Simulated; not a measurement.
# Ge5Si3 at 2 levels of theory: results, times and hardware

The system is a periodic cell of composition Ge5Si3. A run at the HSE06 level (64 atoms, 1×1×1 k mesh) finished in 31 s, on one NVIDIA GB300 GPU and 8 threads of an Arm Neoverse V2. Every run below took under a minute.

Cell: 64 atoms, space group P1, edges of 11.147 Å, angles of 90°, 21.64 Å³ per atom. Single point with forces, populations and analysis of states, computed with an electronic-structure code. Settings: plane waves to 420 eV with PAW; a 1×1×1 k mesh; no spin polarisation. HSE06 took 31 s on one NVIDIA GB300 GPU and 8 threads of an Arm Neoverse V2. Result: gap 1.14 eV, largest force 0.120 eV/Å.

Starting cell: 64 atoms, space group P1, edges of 11.167 Å, angles of 90°, 21.76 Å³ per atom. Relaxation of the atoms and part of the cell, run with an electronic-structure code. Further output: populations. Settings: plane waves to 420 eV with PAW; a 1×1×1 shifted k mesh; no spin polarisation; symmetry off. PBEsol took 5.8 s on one NVIDIA GB300 GPU and 8 threads of an Arm Neoverse V2. Result: relaxed volume 21.64 Å³/atom, gap 0.99 eV.

Each time is the wall time of a single run on a host shared with other jobs, which makes it rough. Other jobs may have used the GPU too. The times of the program are those of a development build of December 2026. Gaps are read on the k mesh, which can miss the band edges. The results hold for the settings shown, and need not be converged.
